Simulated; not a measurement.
# What HF and r²SCAN cost for CH3CuOS

CH3CuOS has 7 atoms, and is taken here as neutral and with spin multiplicity 1. A run at the r²SCAN-D4/def2-SVP level (92 basis functions) took 1.1 s, on 2 threads of an Intel Xeon 6975P-C (Granite Rapids). Every run below took under ten seconds.

Neighbour distances include: Cu–S 2.17 Å, Cu–O 2.17 Å, Cu–C 2.60 Å, C–S 1.82 Å. Single points, computed with an electronic-structure code. Each one ran with 2 threads of an Intel Xeon 6975P-C (Granite Rapids).
- r²SCAN-D4 (def2-SVP, 92 functions; no search from other starts): 1.1 s; energy −2153.28899 hartree, HOMO–LUMO gap 1.95 eV
- HF (STO-3G, 40 functions): 2.2 s; energy −2126.51769 hartree

No ratio is drawn from the two times, since the runs differ in settings.

The r²SCAN-D4/def2-SVP run was launched with `dft run input.yaml --threads 2 --pin off --max-ram 4350MiB --events-out events.jsonl --progress --plain --runs-dir runs`.

Times are wall-clock times, each measured once on a host shared with other jobs, which makes it rough. The times of the program are those of a development build of December 2026. Unless noted, its times include a search for a lower state from other starts. The results hold for the settings shown, and need not be converged.
